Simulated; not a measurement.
# How long does CCSD(T) take for SnSiH3OF2?

SnSiH3OF2 (SMILES F[SiH](F)[OH+][SnH]) has 8 atoms, and is taken here with a charge of +1 and with spin multiplicity 1. A run at the CCSD(T)/def2-SVP level (101 basis functions) took 13 s, on 2 threads of an Arm Neoverse V1. Every run below took under a minute.

Neighbour distances include: Sn–O 2.33 Å, Si–F 1.60 to 1.61 Å, Si–O 1.74 Å, Sn–H 1.80 Å. Single points, run with an electronic-structure code. Settings: core potential. Each run used 2 threads of an Arm Neoverse V1.

| Method | Basis | Energy (hartree) | Correlation energy (hartree) | HOMO–LUMO gap (eV) | Wall time | Notes |
| --- | --- | --- | --- | --- | --- | --- |
| PBE0 | def2-TZVPD (246 functions) | −780.17073 | – | 4.45 | 12 s | also forces |
| MP2 | def2-TZVPP (227 functions) | −779.01224 | −1.15022 | – | 6.9 s | 12 frozen orbitals |
| CCSD(T) | def2-SVP (101 functions) | −778.16858 | −0.78131 | – | 13 s | 12 frozen orbitals |

No ratio to PBE0/def2-TZVPD is drawn for MP2/def2-TZVPP or CCSD(T)/def2-SVP, since the runs differ in settings.

Another geometry was used too. Neighbour distances include: Sn–O 2.51 Å, Si–F 1.57 to 1.61 Å, Si–O 1.66 Å, Sn–H 1.96 Å. Single point, run with an electronic-structure code. Settings: def2-SVP (101 functions); no search from other starts; core potential. r²SCAN-D4 took 2.3 s on 2 threads of an Arm Neoverse V1. Result: energy −780.01319 hartree, HOMO–LUMO gap 2.63 eV.

The CCSD(T)/def2-SVP run was launched with `dft run input.yaml --threads 2 --pin off --max-ram 4350MiB --events-out events.jsonl --progress --plain --runs-dir runs`.

Each time is the wall time of a single run on a host shared with other jobs, which makes it rough. The program was a development build of December 2026, and later builds may differ in speed. Unless noted, its times include a search for a lower state from other starts. The results hold for the settings shown, and need not be converged.
